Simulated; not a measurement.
# How long does r²SCAN take for C4H9FGe?

C4H9FGe (SMILES C=[C]([GeH3])C(C)F) has 15 atoms, and is taken here as neutral and with spin multiplicity 1. A run at the r²SCAN-D4/def2-SVP level (147 basis functions) needed 3.3 s, on 4 threads of an Arm Neoverse N1.

Neighbour distances include: Ge–C 1.95 Å, C–F 1.38 Å, C–C 1.32 to 1.52 Å, Ge–H 1.49 to 1.50 Å. Single points, run with an electronic-structure code. Each run used 4 threads of an Arm Neoverse N1.
- r²SCAN-D4 (def2-SVP, 147 functions; no search from other starts): 3.3 s; energy −2334.04998 hartree
- HF (STO-3G, 52 functions): 0.36 s; energy −2304.63507 hartree

No ratio is drawn from the two times, since the runs differ in settings.

The r²SCAN-D4/def2-SVP run was launched with `dft run input.yaml --threads 4 --pin off --max-ram 7830MiB --events-out events.jsonl --progress --plain --runs-dir runs`.

Each time is the wall time of a single run on a shared host, where other jobs can slow it. The program was a development build of December 2026, and later builds may differ in speed. Unless noted, its times include a search for a lower state from other starts. The results hold for the settings shown, and need not be converged.
